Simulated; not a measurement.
# The cost of calculations on SiSbH4Cl

SiSbH4Cl has 7 atoms, and is taken here with a charge of +1 and with spin multiplicity 2. A run at the CCSD(T)/def2-TZVPP level (190 basis functions) took 75 s, on 4 threads of an AMD EPYC 9R45 (Zen 5).

Neighbour distances: Sb–Cl 2.37 Å, Si–Sb 2.58 Å, Sb–H 1.71 Å, Si–H 1.48 to 1.49 Å. Single points, computed with an electronic-structure code. Settings: unrestricted; core potential. Hardware for each run: 4 threads of an AMD EPYC 9R45 (Zen 5).

| Method | Basis | Energy (hartree) | Correlation energy (hartree) | Wall time | Notes |
| --- | --- | --- | --- | --- | --- |
| PBE-D4 | def2-TZVPP (190 functions) | −991.72924 | – | 1.6 s |  |
| r²SCAN-D4 | def2-TZVPP (190 functions) | −992.10490 | – | 2.7 s |  |
| B3LYP-D4 | def2-TZVPP (190 functions) | −992.19930 | – | 2.0 s |  |
| PBE0-D4 | def2-TZVPP (190 functions) | −991.80099 | – | 1.9 s |  |
| ωB97M-V | def2-TZVPP (190 functions) | −991.96634 | – | 6.0 s |  |
| B2PLYP | def2-TZVPP (190 functions) | −991.59956 | – | 3.0 s | 14 frozen orbitals |
| MP2 | def2-QZVPP (342 functions) | −990.69066 | −0.90230 | 11 s | 14 frozen orbitals |
| CCSD(T) | def2-TZVPP (190 functions) | −990.46395 | −0.70051 | 75 s | 14 frozen orbitals |

No ratio to PBE-D4/def2-TZVPP is drawn for the higher levels, because of different settings or searches for a lower state.

The CCSD(T)/def2-TZVPP run was launched with `dft run in.yaml --threads 4 --pin off --events-out ev --progress --plain --max-ram 10444MiB`.

Times are wall-clock times, each measured once on a host shared with other jobs, which makes it rough. The program was a development build of December 2026, and later builds may differ in speed. Unless noted, its times include a search for a lower state from other starts. The results hold for the settings shown, and need not be converged.
